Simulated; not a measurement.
The cost of calculations on C2HNaP2

C2HNaP2 (SMILES [Na][P]=C=C=P) has 6 atoms, and is taken here as neutral and with spin multiplicity 1. A run at the r²SCAN-D4/def2-SVP level (84 basis functions) needed 5.7 s, on 1 thread of an Intel Xeon at 2.5 GHz (Skylake/Cascade Lake). Every run below took under ten seconds.

Neighbour distances: Na–P 2.63 Å, C–P 1.64 to 1.66 Å, C–C 1.26 Å, P–H 1.42 Å. Single points, run with an electronic-structure code. Hardware for each run: 1 thread of an Intel Xeon at 2.5 GHz (Skylake/Cascade Lake).

Method     Basis                    Energy (hartree)  Wall time  Notes
r²SCAN-D4  def2-SVP (84 functions)  −921.28558        5.7 s      no search from other starts
HF         STO-3G (38 functions)    −908.90409        0.93 s

No ratio is drawn from the two times, since the runs differ in settings.

The r²SCAN-D4/def2-SVP run was launched with:
    dft run input.yaml --threads 1 --pin off --max-ram 2610MiB --events-out events.jsonl --progress --plain --runs-dir runs

Times are wall-clock times, each measured once on a host shared with other jobs, which makes it rough. The program was a development build of December 2026, and later builds may differ in speed. Unless noted, its times include a search for a lower state from other starts. Results belong to these settings; their convergence is not shown here.
